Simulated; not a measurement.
# C5H3NO2 at 3 levels of theory: results, times and hardware

C5H3NO2 (SMILES N#Cc1ccc(O)o1) has 11 atoms, and is taken here as neutral and with spin multiplicity 1. A run at the CCSD(T)/def2-SVP level (127 basis functions) needed 45 s, on 2 threads of an Arm Neoverse V1. Every run below took under a minute.

Neighbour distances include: C–O 1.33 to 1.39 Å, C–N 1.17 Å, C–C 1.38 to 1.42 Å, O–H 0.97 Å. Single points, run with an electronic-structure code. Each one ran with 2 threads of an Arm Neoverse V1.

| Method | Basis | Energy (hartree) | Correlation energy (hartree) | Wall time | Notes |
| --- | --- | --- | --- | --- | --- |
| MP2 | def2-TZVPP (290 functions) | −396.79169 | −1.42152 | 14 s | 8 frozen orbitals |
| CCSD(T) | def2-SVP (127 functions) | −396.13562 | −1.22559 | 45 s | 8 frozen orbitals |

No cost ratio is given, since the runs differ in settings.

Another geometry was used too. Neighbour distances include: C–O 1.33 to 1.37 Å, C–N 1.15 Å, C–C 1.37 to 1.41 Å, O–H 0.97 Å. Single point, run with an electronic-structure code. Settings: def2-SVP (127 functions); no search from other starts. r²SCAN-D4 took 3.3 s on 2 threads of an Arm Neoverse V1. Result: energy −396.98248 hartree, HOMO–LUMO gap 4.04 eV.

The CCSD(T)/def2-SVP run was launched with `dft run input.yaml --threads 2 --pin off --max-ram 5220MiB --events-out events.jsonl --progress --plain --runs-dir runs`.

Times are wall-clock times, each measured once on a host shared with other jobs, which makes it rough. The program was a development build of December 2026, and later builds may differ in speed. Unless noted, its times include a search for a lower state from other starts. The results hold for the settings shown, and need not be converged.
